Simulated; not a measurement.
How long does r²SCAN take for BaMgBO3F?

The system is a periodic cell of composition BaMgBO3F. A relaxation of cell and atoms at the r²SCAN level (21 atoms, 3×3×6 k mesh) took 2.1 min, on 4 threads of an Intel Xeon Platinum 8488C (Sapphire Rapids).

Starting cell: 21 atoms, space group P-62m, edges of 9.024, 9.024 and 4.009 Å, angles of 90°, 90° and 120°, 13.46 Å³ per atom. Relaxations of cell and atoms, computed with an electronic-structure code. Settings: a 3×3×6 k mesh; no spin polarisation. Each run used 4 threads of an Intel Xeon Platinum 8488C (Sapphire Rapids).

Method      Basis        Relaxed volume (Å³/atom)  Gap (eV)  Wall time  Notes
PBE-D3(BJ)  PAW, 420 eV  13.14                     3.81      80 s
PBEsol      PAW, 420 eV  12.95                     3.72      71 s
r²SCAN      PAW, 500 eV  12.99                     4.21      2.1 min    also fields on a grid

No ratio to PBE-D3(BJ) is drawn for r²SCAN, since the runs differ in settings.

The r²SCAN run was launched with:
    dft run input.yaml --threads 4 --pin off --max-ram 10240MiB --backend cpu --events-out ev --progress --plain --runs-dir out

Times are wall-clock times, each measured once on a host shared with other jobs, which makes it rough. The times of the program are those of a development build of December 2026. Gaps are read on the k mesh, which can miss the band edges. The results hold for the settings shown, and need not be converged.
